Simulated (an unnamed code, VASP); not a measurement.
# The cost of calculations on BaO2

The system is a crystal of composition BaO2. A run at the G₀W₀@PBEsol level (3 atoms, 6×6×6 k mesh) needed 71 s in the unnamed code, on one NVIDIA H100 GPU and 2 threads of an AMD EPYC 7R13 (Zen 3).

Cell: 3 atoms, space group I4/mmm, edges of 4.326 Å, angles of 127.9°, 127.9° and 76.8°, 16.33 Å³ per atom. Single points, computed with the unnamed code. Settings: no spin polarisation.

| Method | Basis | k mesh | Gap (eV) | Pressure (GPa) | Largest force (eV/Å) | Wall time | Hardware | Notes |
| --- | --- | --- | --- | --- | --- | --- | --- | --- |
| PBE | PAW, 420 eV | 6×6×6 | 2.26 | 2.9 | 0.072 | 1.7 s | 1 thread, Arm Neoverse V1 | also forces and stress |
| r²SCAN | PAW, 500 eV | 10×10×10 | 2.69 | 1.1 | 0.129 | 12 s | 1 thread, Intel Xeon at 2.3 GHz | also forces, stress, bands on a path and fields on a grid |
| HF | PAW, 420 eV | 5×5×5 | 12.43 | 4.1 | 1.737 | 63 s | 1 × NVIDIA H100 + 2 threads, AMD EPYC 7R13 (Zen 3) | also forces, stress and bands on a path |
| B3LYP | PAW, 420 eV | 5×5×5 | 4.44 | 4.0 | 0.181 | 49 s | 1 × NVIDIA H100 + 2 threads, AMD EPYC 7R13 (Zen 3) | also forces, stress and bands on a path |
| HSE06 | PAW, 420 eV | 5×5×5 | 3.97 | 0.1 | 0.678 | 3.3 min | 2 threads, Arm Neoverse V2 | also forces, stress and bands on a path |
| PBE0 | PAW, 420 eV | 5×5×5 | 4.73 | 0.1 | 0.675 | 47 s | 1 × NVIDIA H100 + 2 threads, AMD EPYC 7R13 (Zen 3) | also forces, stress and bands on a path |
| PBE0 | PAW, 600 eV | 6×6×7 | 4.83 | – | 0.678 | 76 s | 4 threads, Intel Xeon Platinum 8488C (Sapphire Rapids) | also forces |
| G₀W₀@PBEsol | PAW, 420 eV | 6×6×6 | 4.08 | – | – | 71 s | 1 × NVIDIA H100 + 2 threads, AMD EPYC 7R13 (Zen 3) | 362 empty bands; screening to 220 eV; contour deformation |

No ratio to PBE is drawn for the higher levels, since the runs differ in hardware and settings. The 4.08 eV of G₀W₀@PBEsol is a quasiparticle gap; its starting point has 2.10 eV.

The cell is the same as above. Single points, computed with VASP 6.6.1. Settings: a 6×6×6 k mesh; no spin polarisation.

| Method | Basis | Gap (eV) | Pressure (GPa) | Largest force (eV/Å) | Notes |
| --- | --- | --- | --- | --- | --- |
| PBE | PAW (Ba_sv, O), 520 eV | 2.16 | 5.1 | 0.285 | also forces, stress and fields on a grid |
| r²SCAN | PAW (Ba_sv, O), 520 eV | 2.59 | 3.4 | 0.178 | also forces, stress and fields on a grid |
| PBE0 | PAW (Ba_sv, O), 520 eV | 4.49 | 2.1 | 0.433 | also forces, stress and fields on a grid |
| G₀W₀@LDA | PAW (Ba_sv_GW, O_GW), 500 eV | 4.01 | – | – | 325 bands; screening to 200 eV; PRECFOCK = Fast |

The gap is 2.33 eV wider with PBE0 than with PBE. The 4.01 eV of G₀W₀@LDA is a quasiparticle gap; its starting point has 2.04 eV.

The starting cell is the same as above. Relaxations of cell and atoms, computed with the unnamed code. Settings: plane waves to 420 eV with PAW; no spin polarisation.

| Method | k mesh | Relaxed volume (Å³/atom) | Gap (eV) | Wall time | Hardware | Notes |
| --- | --- | --- | --- | --- | --- | --- |
| PBE | 10×10×10 | 16.97 | 2.31 | 32 s | 1 thread, Intel Xeon at 2.3 GHz |  |
| HSE06 | 6×6×6 | 16.55 | 3.73 | 2.8 min | 1 × NVIDIA H100 + 2 threads, AMD EPYC 7R13 (Zen 3) | also fields on a grid |

No ratio is drawn from the two times, since the runs differ in hardware and settings.

Starting cell: 3 atoms, space group I4/mmm, edges of 4.389 Å, angles of 128.1°, 128.1° and 76.4°, 16.94 Å³ per atom. Relaxations of cell and atoms, run with the unnamed code. Settings: a 10×10×10 k mesh; no spin polarisation.

| Method | Basis | Relaxed volume (Å³/atom) | Gap (eV) | Wall time | Hardware |
| --- | --- | --- | --- | --- | --- |
| PBE | PAW (an earlier set), 420 eV | 16.98 | 2.31 | 11 s | 2 threads, Intel Xeon 6975P-C (Granite Rapids) |
| r²SCAN | PAW, 500 eV | 16.59 | 2.69 | 72 s | 1 thread, Arm Neoverse V1 |

No cost ratio is given, since the runs differ in hardware and settings.

The r²SCAN (unnamed code, relaxation) run was launched with `dft run input.yaml --threads 1 --pin off --max-ram 2560MiB --backend cpu --events-out ev --progress --plain --runs-dir out`.

Times are wall-clock times, each measured once on a host shared with other jobs, which makes it rough. Other jobs may have used the GPU too. The unnamed code was a development build of December 2026, and later builds may differ in speed. Gaps are read on the k mesh, which can miss the band edges. The results hold for the settings shown, and need not be converged.
